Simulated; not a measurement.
# How long does PBE0 take for Ti4S3?

Ti4S3 has 7 atoms, and is taken here as neutral and with spin multiplicity 1. A run at the PBE0-D4/def2-TZVP level (291 basis functions) needed 35 s, on 4 threads of an Arm Neoverse V2. Every run below took under a minute.

Neighbour distances: Ti–Ti 2.51 to 2.79 Å, Ti–S 2.32 to 2.36 Å. Single points, computed with an electronic-structure code. Settings: def2-TZVP (291 functions); no search from other starts. Hardware for each run: 4 threads of an Arm Neoverse V2.

| Method | Energy (hartree) | HOMO–LUMO gap (eV) | Wall time | Notes |
| --- | --- | --- | --- | --- |
| PBE-D4 | −4591.38116 | 0.29 | 9.0 s | started from an earlier run |
| r²SCAN-D4 | −4592.51475 | 0.39 | 23 s | started from an earlier run |
| PBE0-D4 | −4591.43285 | 1.81 | 35 s |  |

No ratio to PBE-D4 is drawn for r²SCAN-D4 or PBE0-D4, because of different settings or a start from an earlier run.

The PBE0-D4 run was launched with `dft run in.yaml --threads 4 --pin off --events-out ev --progress --plain --max-ram 6963MiB`.

Each time is the wall time of a single run on a host shared with other jobs, which makes it rough. The program was a development build of December 2026, and later builds may differ in speed. The results hold for the settings shown, and need not be converged.
